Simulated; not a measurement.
# What PBE and CCSD(T) cost for C2H6AlGaO

C2H6AlGaO has 11 atoms, and is taken here as neutral and with spin multiplicity 1. A run at the CCSD(T)/def2-TZVPP level (267 basis functions) needed 6.9 min, on 4 threads of an Arm Neoverse N1. Every run below took under ten minutes.

Neighbour distances include: Ga–Al 2.66 Å, Ga–O 1.99 Å, Ga–C 1.98 to 2.43 Å, Al–O 1.83 Å. Single points, run with an electronic-structure code. Each run used 4 threads of an Arm Neoverse N1.

| Method | Basis | Energy (hartree) | Correlation energy (hartree) | HOMO–LUMO gap (eV) | Dipole (D) | Wall time | Notes |
| --- | --- | --- | --- | --- | --- | --- | --- |
| PBE-D4 | def2-TZVPP (267 functions) | −2321.78007 | – | 4.08 | 1.20 | 6.0 s | also forces |
| r²SCAN-D4 | def2-TZVPP (267 functions) | −2322.27237 | – | 4.56 | 1.25 | 12 s | also forces |
| B3LYP-D4 | def2-TZVPP (267 functions) | −2322.47839 | – | 5.65 | 1.33 | 12 s | also forces |
| PBE0-D4 | def2-TZVPP (267 functions) | −2321.85080 | – | 6.06 | – | 7.5 s |  |
| ωB97X-V | def2-TZVPP (267 functions) | −2322.12572 | – | 10.34 | – | 19 s |  |
| B2PLYP | def2-TZVPP (267 functions) | −2321.78198 | – | – | – | 13 s | 17 frozen orbitals |
| MP2 | def2-QZVPP (510 functions) | −2320.54670 | −1.19119 | – | – | 54 s | 17 frozen orbitals |
| CCSD(T) | def2-TZVPP (267 functions) | −2320.26431 | −0.96305 | – | – | 6.9 min | 17 frozen orbitals |

On like hardware and at like settings, r²SCAN-D4/def2-TZVPP took about 1.9 times as long as PBE-D4/def2-TZVPP, and B3LYP-D4/def2-TZVPP about 1.9 times. No ratio to PBE-D4/def2-TZVPP is drawn for the other higher levels, since the runs differ in settings.

The CCSD(T)/def2-TZVPP run was launched with `dft run in.yaml --threads 4 --pin off --events-out ev --progress --plain --max-ram 10444MiB`.

Times are wall-clock times, each measured once on a host shared with other jobs, which makes it rough. The program was a development build of December 2026, and later builds may differ in speed. Unless noted, its times include a search for a lower state from other starts. Results belong to these settings; their convergence is not shown here.
